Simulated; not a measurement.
The cost of calculations on ZnC64

The system is a supercell of composition ZnC64. A run at the HSE06 level (65 atoms, 1×1×1 shifted k mesh) took 16 s, on one NVIDIA H100 GPU and 4 threads of an AMD EPYC 7R13 (Zen 3).

Cell: 65 atoms, edges of 7.108 Å, angles of 90°, 5.52 Å³ per atom. Single point with forces, populations and analysis of states, run with an electronic-structure code. Settings: plane waves to 420 eV with PAW; a 1×1×1 shifted k mesh; no spin polarisation; symmetry off. HSE06 took 16 s on one NVIDIA H100 GPU and 4 threads of an AMD EPYC 7R13 (Zen 3). Result: largest force 0.176 eV/Å.

At one k point in this cell, the results of HSE06 may be off.

Starting cell: 65 atoms, edges of 7.108 Å, angles of 90°, 5.52 Å³ per atom. Its atoms' positions may differ from those above. Relaxation of the atoms, run with an electronic-structure code. Further output: populations and fields on a grid. Settings: plane waves to 420 eV with PAW; a 1×1×1 shifted k mesh; no spin polarisation; symmetry off. PBEsol took 32 s on one NVIDIA H100 GPU and 4 threads of an AMD EPYC 7R13 (Zen 3). Result: gap 1.65 eV.

The HSE06 run was launched with:
    dft run in.yaml --threads 4 --pin off --max-ram 38950MiB --runs-dir r --events-out ev --progress --plain --backend cuda --devices 0, --max-vram 37GiB

Each time is the wall time of a single run on a shared host, where other jobs can slow it. Other jobs may have used the GPU too. The times of the program are those of a development build of December 2026. Gaps lie between the cell's highest filled and lowest empty level on the k mesh. The 1×1×1 mesh is coarse, and a denser one would cost more. The results hold for the settings shown, and need not be converged.
